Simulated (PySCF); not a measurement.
# C7H11OP at 2 levels of theory: results, times and hardware

C7H11OP (SMILES CC(C)Pc1ccoc1) has 20 atoms, and is taken here as neutral and with spin multiplicity 1. An NMR calculation at the PBE0/pcSseg-1 level (215 basis functions) took 36 s in PySCF, on 1 thread of an Arm Neoverse V1.

Neighbour distances include: C–P 1.82 to 1.88 Å, C–O 1.35 Å, C–C 1.36 to 1.53 Å, P–H 1.43 Å. NMR calculations, computed with PySCF 2.14.0 (with in-house routines). Settings: pcSseg-1 (215 functions); density fitting. Hardware for each run: 1 thread of an Arm Neoverse V1.
- KT3: 55 s; mean C shielding 100.6 ppm, mean H shielding 28.35 ppm, HOMO–LUMO gap 4.59 eV
- PBE0 (continuum solvent, water): 36 s; mean C shielding 96.7 ppm, mean H shielding 28.12 ppm, HOMO–LUMO gap 6.55 eV

No cost ratio is given, since the runs differ in settings.

Each time is the wall time of a single run on a host shared with other jobs, which makes it rough. Results belong to these settings; their convergence is not shown here.
